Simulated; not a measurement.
# CH3AlF2: results and run times by method

CH3AlF2 has 7 atoms, and is taken here with a charge of −1 and with spin multiplicity 2. A run at the MP2/def2-TZVP level (148 basis functions) took 4.8 s, on 1 thread of an AMD EPYC 7R43 (Zen 3). Every run below took under ten seconds.

Neighbour distances: Al–F 1.72 Å, Al–C 2.02 Å, C–H 1.11 Å. Single points, computed with an electronic-structure code. Settings: def2-TZVP (148 functions); unrestricted. Hardware for each run: 1 thread of an AMD EPYC 7R43 (Zen 3).
- PBE: 4.5 s; energy −481.93266 hartree
- HF: 2.9 s; energy −480.68965 hartree
- B3LYP: 6.0 s; energy −482.34790 hartree
- MP2 (8 frozen orbitals): 4.8 s; energy −481.44560 hartree, correlation energy −0.75595 hartree

No ratio to PBE is drawn for B3LYP or MP2, because of searches for a lower state.

The MP2 run was launched with `dft run run.yaml --threads 1 --pin off --max-ram 3480MiB --events-out events.jsonl --progress --plain --runs-dir runs`.

Times are wall-clock times, each measured once on a shared host, where other jobs can slow it. The program was a development build of December 2026, and later builds may differ in speed. Unless noted, its times include a search for a lower state from other starts. Results belong to these settings; their convergence is not shown here.
